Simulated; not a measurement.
C32H16ClN8Sc: results and run times by method

C32H16ClN8Sc has 58 atoms, and is taken here with a charge of −1 and with spin multiplicity 2. A run at the PBE0-D4/def2-SVP level (689 basis functions) took 30 s, on one NVIDIA H100 GPU and 4 threads of an AMD EPYC 7R13 (Zen 3).

Neighbour distances include: Sc–Cl 2.31 Å, Sc–N 2.14 Å, C–N 1.33 to 1.38 Å, C–C 1.40 to 1.46 Å. Single points, run with an electronic-structure code. Settings: def2-SVP (689 functions); unrestricted; no search from other starts; density fitting. Each run used one NVIDIA H100 GPU and 4 threads of an AMD EPYC 7R13 (Zen 3).

Method      Energy (hartree)  Wall time  Notes
PBE-D4      −2884.71070       16 s       started from an earlier run
PBE0-D4     −2884.84277       30 s
r²SCAN0-D4  −2885.81497       36 s       started from an earlier run

No ratio to PBE-D4 is drawn for PBE0-D4 or r²SCAN0-D4, because of different settings or a start from an earlier run.

The PBE0-D4 run was launched with:
    dft run in.yaml --threads 4 --pin off --events-out ev --progress --plain --max-ram 66560MiB --backend cuda --devices 0, --max-vram 37GiB

Times are wall-clock times, each measured once on a shared host, where other jobs can slow it. Other jobs may have used the GPU too. The times of the program are those of a development build of December 2026. Results belong to these settings; their convergence is not shown here.
